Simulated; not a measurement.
# How long does CCSDT(Q) take for CH3Co?

CH3Co has 5 atoms, and is taken here with a charge of +1 and with spin multiplicity 4, which need not be its ground state. A run at the CCSDT(Q)/def2-SVP level (60 basis functions) needed 22 s, on one NVIDIA H100 GPU and 2 threads of an AMD EPYC 7R13 (Zen 3).

Neighbour distances: Co–C 2.01 Å, C–H 1.10 Å. Single points, computed with an electronic-structure code. Settings: def2-SVP (60 functions); unrestricted.

| Method | Energy (hartree) | Correlation energy (hartree) | Wall time | Hardware | Notes |
| --- | --- | --- | --- | --- | --- |
| PBE | −1421.83355 | – | 16 s | 1 thread, AMD EPYC 7R13 (Zen 3) |  |
| r²SCAN | −1422.09766 | – | 9.5 s | 1 thread, AMD EPYC 7R13 (Zen 3) |  |
| HF | −1420.53074 | – | 6.5 s | 1 thread, AMD EPYC 7R13 (Zen 3) |  |
| B3LYP | −1422.17929 | – | 7.0 s | 1 thread, AMD EPYC 7R13 (Zen 3) |  |
| PBE0 | −1421.85977 | – | 7.5 s | 1 thread, AMD EPYC 7R13 (Zen 3) |  |
| ωB97M-V | −1422.02857 | – | 25 s | 1 thread, AMD EPYC 7R13 (Zen 3) |  |
| B2PLYP | −1421.77590 | – | 16 s | 1 thread, AMD EPYC 7R13 (Zen 3) | 10 frozen orbitals |
| RPA@PBE | −1421.00578 | −0.54788 | 16 s | 1 thread, AMD EPYC 7R13 (Zen 3) | 10 frozen orbitals |
| CCSD(T) | −1420.85415 | −0.32341 | 48 s | 1 thread, AMD EPYC 7R13 (Zen 3) | 10 frozen orbitals |
| CCSDT(Q) | −1420.85633 | −0.32559 | 22 s | 1 × NVIDIA H100 + 2 threads, AMD EPYC 7R13 (Zen 3) | 10 frozen orbitals |

No ratio to PBE is drawn for the higher levels, because of different hardware or searches for a lower state. ⟨S²⟩ of the unrestricted determinant reaches 3.97, against 3.75 for a pure spin state. CCSDT(Q) lies 2.18 millihartree below CCSD(T). The T1 diagnostic reaches 0.052, so coupled cluster is less dependable here than usual.

The CCSDT(Q) run was launched with `dft run in.yaml --threads 2 --pin off --events-out ev --progress --plain --max-ram 23808MiB --backend cuda --devices 0, --max-vram 18GiB`.

Times are wall-clock times, each measured once on a shared host, where other jobs can slow it. Other jobs may have used the GPU too. The program was a development build of December 2026, and later builds may differ in speed. Unless noted, its times include a search for a lower state from other starts. The results hold for the settings shown, and need not be converged.
